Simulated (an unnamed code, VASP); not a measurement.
# What PBE and r²SCAN cost for PtHg2

The system is a crystal of composition PtHg2. A run at the r²SCAN level (3 atoms, 9×9×14 k mesh) needed 9.3 min in VASP, with 1 MPI rank on an AMD EPYC 7R13 (Zen 3).

Starting cell: 3 atoms, space group P4/mmm, edges of 4.807, 4.807 and 2.987 Å, angles of 90°, 23.01 Å³ per atom. Relaxation of cell and atoms, computed with the unnamed code. Settings: plane waves to 420 eV with PAW; a 10×10×16 k mesh; no spin polarisation; PBE. Result: relaxed volume 23.12 Å³/atom, no gap.

Another cell: 3 atoms, space group P4/mmm, edges of 4.791, 4.791 and 2.946 Å, angles of 90°, 22.54 Å³ per atom. Single point with forces and stress, run with VASP 6.6.1. Settings: plane waves to 550 eV with PAW (Hg, Pt); a 9×9×14 k mesh; no spin polarisation. r²SCAN took 9.3 min with 1 MPI rank on an AMD EPYC 7R13 (Zen 3). Result: no gap, pressure 0.3 GPa.

The time of r²SCAN includes a first step with PBE, which took 2.5 min. A busy host probably lengthened the run of r²SCAN.

Each step of the r²SCAN run was launched with `mpirun -np 1 vasp_std > vasp.out`.

Each time is the wall time of a single run on a host shared with other jobs, which makes it rough. The unnamed code was a development build of December 2026. Results belong to these settings; their convergence is not shown here.
